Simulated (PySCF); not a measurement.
# C2H3NY: results and run times by method

C2H3NY has 7 atoms, and is taken here with a charge of +3 and with spin multiplicity 1. A run at the CAM-B3LYP level (88 basis functions) finished in 4.1 s in PySCF, on 2 threads of an Intel Xeon Platinum 8488C (Sapphire Rapids), building on an earlier run. Every run below took under ten seconds.

Neighbour distances include: Y–N 2.09 Å, Y–C 3.28 Å, C–N 1.19 Å, C–C 1.40 Å. Single points with forces, computed with PySCF 2.14.0. Settings: Y def2-SVP with ECP28, N def2-SVP, C def2-SVP, H def2-SVP (88 functions); density fitting; started from an earlier run. Hardware for each run: 2 threads of an Intel Xeon Platinum 8488C (Sapphire Rapids).

| Method | Energy (hartree) | HOMO–LUMO gap (eV) | Wall time |
| --- | --- | --- | --- |
| TPSS | −169.74359 | 3.60 | 5.8 s |
| CAM-B3LYP | −169.59759 | 7.74 | 4.1 s |

No ratio is drawn from the two times, because of a start from an earlier run.

The CAM-B3LYP run was launched with `OMP_NUM_THREADS=2 python run.py`.

Each time is the wall time of a single run on a host shared with other jobs, which makes it rough. Results belong to these settings; their convergence is not shown here.
